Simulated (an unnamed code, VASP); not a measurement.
Ga10Sb6As4 at 3 levels of theory: results, times and hardware

The system is an interface cell of composition Ga10Sb6As4. A run at the HSE06 level (20 atoms, 4×4×1 k mesh) needed 35 s in the unnamed code, on one NVIDIA H100 GPU and 4 threads of an AMD EPYC 7R13 (Zen 3).

Cell: 20 atoms, edges of 4.323, 4.323 and 28.725 Å, angles of 90°. Single points with forces, populations and analysis of states, computed with the unnamed code. Settings: a 4×4×1 k mesh; no spin polarisation. Hardware for each run: one NVIDIA H100 GPU and 4 threads of an AMD EPYC 7R13 (Zen 3).

Method  Basis        Gap (eV)  Largest force (eV/Å)  Wall time
r²SCAN  PAW, 500 eV  0.18      0.024                 4.1 s
HSE06   PAW, 420 eV  0.50      0.042                 35 s

No ratio is drawn from the two times, since the runs differ in settings.

The cell is the same as above. Single points with forces and stress, run with VASP 6.6.1. Settings: no spin polarisation.

Method  Basis                       k mesh  Gap (eV)  Largest force (eV/Å)  Hardware                                               Notes
PBEsol  PAW (As, Ga_d, Sb), 400 eV  6×6×1   0.14      0.012                 1 MPI rank, Intel Xeon                                 also fields on a grid
r²SCAN  PAW (As, Ga_d, Sb), 440 eV  4×4×1   0.17      0.012                 1 MPI rank, Intel Xeon Platinum 8259CL (Cascade Lake)

r²SCAN includes a first step with PBE.

The HSE06 run was launched with:
    dft run in.yaml --threads 4 --pin off --max-ram 42750MiB --runs-dir r --events-out ev --progress --plain --backend cuda --devices 0, --max-vram 37GiB

Each time is the wall time of a single run on a shared host, where other jobs can slow it. Other jobs may have used the GPU too. The unnamed code was a development build of December 2026, and later builds may differ in speed. Gaps lie between the cell's highest filled and lowest empty level on the k mesh. The results hold for the settings shown, and need not be converged.
